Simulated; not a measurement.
CH4ClSi2 at 2 levels of theory: results, times and hardware

CH4ClSi2 (SMILES [SiH2]C[Si]Cl) has 8 atoms, and is taken here as neutral and with spin multiplicity 2. A run at the r²SCAN-D4/def2-SVP level (88 basis functions) took 1.8 s, on 2 threads of an Intel Xeon 6975P-C (Granite Rapids).

Neighbour distances: Si–Cl 2.11 Å, Si–C 1.90 to 1.92 Å, Si–H 1.46 Å, C–H 1.09 Å. Single points, run with an electronic-structure code. Settings: unrestricted. Each one ran with 2 threads of an Intel Xeon 6975P-C (Granite Rapids).

Method     Basis                    Energy (hartree)  Wall time  Notes
r²SCAN-D4  def2-SVP (88 functions)  −1079.20062       1.8 s      no search from other starts
HF         STO-3G (36 functions)    −1065.50077       0.24 s

No cost ratio is given, since the runs differ in settings.

The r²SCAN-D4/def2-SVP run was launched with:
    dft run input.yaml --threads 2 --pin off --max-ram 4350MiB --events-out events.jsonl --progress --plain --runs-dir runs

Each time is the wall time of a single run on a shared host, where other jobs can slow it. The times of the program are those of a development build of December 2026. Unless noted, its times include a search for a lower state from other starts. Results belong to these settings; their convergence is not shown here.
